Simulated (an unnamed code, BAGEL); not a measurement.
# Timings for CH4FGaO: HF and PBE0

CH4FGaO (SMILES FC[O][GaH2]) has 8 atoms, and is taken here as neutral and with spin multiplicity 1. A geometry optimisation at the PBE0-D4/def2-TZVP level (165 basis functions) finished in 34 s in the unnamed code, on 2 threads of an Arm Neoverse V1. Every run below took under a minute.

Neighbour distances at the start include: Ga–O 1.84 Å, C–F 1.48 Å, C–O 1.33 Å, Ga–H 1.54 Å. Geometry optimisation, run with the unnamed code. Settings: def2-TZVP (165 functions). PBE0-D4 took 34 s on 2 threads of an Arm Neoverse V1. Result: energy −2140.05366 hartree, dipole 0.52 D.

The geometry is the same as at the start above. Single point, computed with BAGEL 1.2.2. Settings: def2-SVP (94 functions); density fitting with qzvpp-jkfit. HF took 2.0 s on 1 thread of an Arm Neoverse V2. Result: energy −2137.33478 hartree, HOMO–LUMO gap 13.48 eV, dipole 0.66 D.

The PBE0-D4/def2-TZVP run was launched with `dft run in.yaml --threads 2 --pin off --events-out ev --progress --plain --max-ram 4352MiB`.

Each time is the wall time of a single run on a host shared with other jobs, which makes it rough. The unnamed code was a development build of December 2026, and later builds may differ in speed. Unless noted, its times include a search for a lower state from other starts. The results hold for the settings shown, and need not be converged.
